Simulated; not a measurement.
# What PBE and PBE0 cost for B3As3H6

B3As3H6 has 12 atoms, and is taken here with a charge of −1 and with spin multiplicity 2. A run at the PBE0-D4/def2-TZVPD level (327 basis functions) needed 40 s, on 4 threads of an Arm Neoverse V1. Every run below took under a minute.

Neighbour distances: B–As 2.00 to 2.04 Å, As–H 1.53 to 1.54 Å, B–H 1.22 Å. Single points, run with an electronic-structure code. Settings: def2-TZVPD (327 functions); unrestricted; no search from other starts. Each run used 4 threads of an Arm Neoverse V1.
- LDA (started from an earlier run): 9.0 s; energy −6775.09535 hartree
- PBE-D4 (started from an earlier run): 18 s; energy −6784.70476 hartree
- PBE0-D4: 40 s; energy −6784.91553 hartree

No ratio to PBE-D4 is drawn for PBE0-D4, since the runs differ in settings. The highest filled level lies above zero in at least one run, where the extra charge is then held only by the finite basis.

The PBE0-D4 run was launched with `dft run in.yaml --threads 4 --pin off --events-out ev --progress --plain --max-ram 8704MiB`.

Times are wall-clock times, each measured once on a shared host, where other jobs can slow it. The program was a development build of December 2026, and later builds may differ in speed. Results belong to these settings; their convergence is not shown here.
